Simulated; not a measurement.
The cost of calculations on C2H10NSi

C2H10NSi (SMILES CC[SiH2][NH3+]) has 14 atoms, and is taken here with a charge of +1 and with spin multiplicity 1. A run at the CCSD(T)/def2-SVP level (110 basis functions) finished in 8.4 s, on 2 threads of an Arm Neoverse V2.

Neighbour distances include: Si–N 1.92 Å, Si–C 1.85 Å, C–C 1.53 Å, Si–H 1.48 Å. Single points, run with an electronic-structure code. Each run used 2 threads of an Arm Neoverse V2.

Method   Basis                       Energy (hartree)  Correlation energy (hartree)  HOMO–LUMO gap (eV)  Wall time  Notes
PBE0     def2-TZVPD (244 functions)  −426.03357        –                             8.05                8.1 s      also forces
MP2      def2-TZVPP (275 functions)  −425.51403        −0.69654                      –                   6.3 s      8 frozen orbitals
CCSD(T)  def2-SVP (110 functions)    −425.20625        −0.64555                      –                   8.4 s      8 frozen orbitals

No ratio to PBE0/def2-TZVPD is drawn for MP2/def2-TZVPP or CCSD(T)/def2-SVP, since the runs differ in settings.

Another geometry was used too. Neighbour distances include: Si–N 1.95 Å, Si–C 1.89 Å, C–C 1.54 Å, Si–H 1.46 Å. Single point, run with an electronic-structure code. Settings: def2-SVP (110 functions); no search from other starts. r²SCAN-D4 took 1.9 s on 2 threads of an Arm Neoverse V2. Result: energy −425.95306 hartree.

The CCSD(T)/def2-SVP run was launched with:
    dft run input.yaml --threads 2 --pin off --max-ram 4350MiB --events-out events.jsonl --progress --plain --runs-dir runs

Each time is the wall time of a single run on a shared host, where other jobs can slow it. The program was a development build of December 2026, and later builds may differ in speed. Unless noted, its times include a search for a lower state from other starts. The results hold for the settings shown, and need not be converged.
